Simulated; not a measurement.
# What PBE and CCSD(T) cost for Al3H4

Al3H4 has 7 atoms, and is taken here with a charge of −1 and with spin multiplicity 1. A run at the CCSD(T)/def2-TZVPPD level (212 basis functions) needed 19 s, on 4 threads of an Arm Neoverse V2, building on an earlier run. Every run below took under a minute.

Neighbour distances: Al–Al 2.51 Å, Al–H 1.78 to 1.80 Å. Single points, run with an electronic-structure code. Settings: no search from other starts; started from an earlier run. Each run used 4 threads of an Arm Neoverse V2.

| Method | Basis | Energy (hartree) | Correlation energy (hartree) | HOMO–LUMO gap (eV) | Wall time | Notes |
| --- | --- | --- | --- | --- | --- | --- |
| PBE-D4 | def2-TZVPD (165 functions) | −729.29709 | – | 1.52 | 1.6 s | also forces |
| r²SCAN-D4 | def2-TZVPD (165 functions) | −729.61644 | – | 1.68 | 3.0 s |  |
| BHLYP-D4 | def2-TZVPD (165 functions) | −729.69066 | – | 3.79 | 1.9 s |  |
| PBE0-D4 | def2-TZVPD (165 functions) | −729.35888 | – | 2.67 | 2.2 s |  |
| ωB97M-V | def2-TZVPD (165 functions) | −729.62667 | – | 5.57 | 7.0 s |  |
| CCSD(T) | def2-TZVPPD (212 functions) | −728.38072 | −0.34630 | – | 19 s | 15 frozen orbitals |

No ratio to PBE-D4/def2-TZVPD is drawn for the higher levels, since the runs differ in settings.

The CCSD(T)/def2-TZVPPD run was launched with `dft run in.yaml --threads 4 --pin off --events-out ev --progress --plain --max-ram 3916MiB`.

Each time is the wall time of a single run on a shared host, where other jobs can slow it. The times of the program are those of a development build of December 2026. Results belong to these settings; their convergence is not shown here.
